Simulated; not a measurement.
How long does CCSDT(Q) take for GaAlPH?

GaAlPH has 4 atoms, and is taken here with a charge of +1 and with spin multiplicity 2. A run at the CCSDT(Q)/cc-pVDZ level (68 basis functions) finished in 84 s, on 1 thread of an Arm Neoverse V1.

Neighbour distances: Ga–P 2.10 Å, Al–P 2.35 Å, Ga–H 1.55 Å. Single points, run with an electronic-structure code. Settings: cc-pVDZ (68 functions). Each run used 1 thread of an Arm Neoverse V1.

Method         Energy (hartree)  Correlation energy (hartree)  Wall time  Notes
PBE            −2508.33762       –                             7.0 s      unrestricted
revPBE         −2508.67000       –                             7.5 s      unrestricted
B97M-V         −2508.40739       –                             33 s       unrestricted
r²SCAN         −2508.85223       –                             21 s       unrestricted
HF             −2506.20678       –                             6.0 s      unrestricted
B3LYP          −2509.00582       –                             12 s       unrestricted
PBE0           −2508.42629       –                             7.0 s      unrestricted
ωB97M-V        −2508.78399       –                             29 s       unrestricted
B2PLYP         −2508.25438       –                             14 s       24 frozen orbitals; unrestricted
MP2            −2506.39948       −0.19879                      12 s       24 frozen orbitals; restricted open-shell; also forces
RPA@PBE        −2506.53794       −0.36933                      12 s       24 frozen orbitals; unrestricted
MRCISD+Q(9,9)  −2506.43791       –                             32 s       frozen core; restricted open-shell
CCSD(T)        −2506.43891       −0.23213                      32 s       24 frozen orbitals; unrestricted
CCSDT(Q)       −2506.44146       −0.23468                      84 s       24 frozen orbitals; unrestricted

No ratio to PBE is drawn for the higher levels, because of different settings or searches for a lower state. CCSDT(Q) lies 2.55 millihartree below CCSD(T).

The CCSDT(Q) run was launched with:
    dft run in.yaml --threads 1 --pin off --events-out ev --progress --plain --max-ram 2393MiB

Each time is the wall time of a single run on a host shared with other jobs, which makes it rough. The times of the program are those of a development build of December 2026. Unless noted, its times include a search for a lower state from other starts. The results hold for the settings shown, and need not be converged.
